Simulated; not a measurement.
# Timings for C2H5FZn: HF and r²SCAN

C2H5FZn has 9 atoms, and is taken here as neutral and with spin multiplicity 1. A run at the r²SCAN-D4/def2-SVP level (98 basis functions) took 1.7 s, on 2 threads of an Arm Neoverse V2. Every run below took under ten seconds.

Neighbour distances: C–F 1.38 Å, C–C 1.51 Å, C–H 1.09 to 1.11 Å. No bond of normal length joins C2H5F and Zn, which come within 2.39 Å. Single points, run with an electronic-structure code. Each one ran with 2 threads of an Arm Neoverse V2.
- r²SCAN-D4 (def2-SVP, 98 functions; no search from other starts): 1.7 s; energy −1957.92945 hartree
- HF (STO-3G, 38 functions): 0.93 s; energy −1932.92814 hartree

No ratio is drawn from the two times, since the runs differ in settings.

The r²SCAN-D4/def2-SVP run was launched with `dft run input.yaml --threads 2 --pin off --max-ram 4350MiB --events-out events.jsonl --progress --plain --runs-dir runs`.

Times are wall-clock times, each measured once on a shared host, where other jobs can slow it. The times of the program are those of a development build of December 2026. Unless noted, its times include a search for a lower state from other starts. The results hold for the settings shown, and need not be converged.
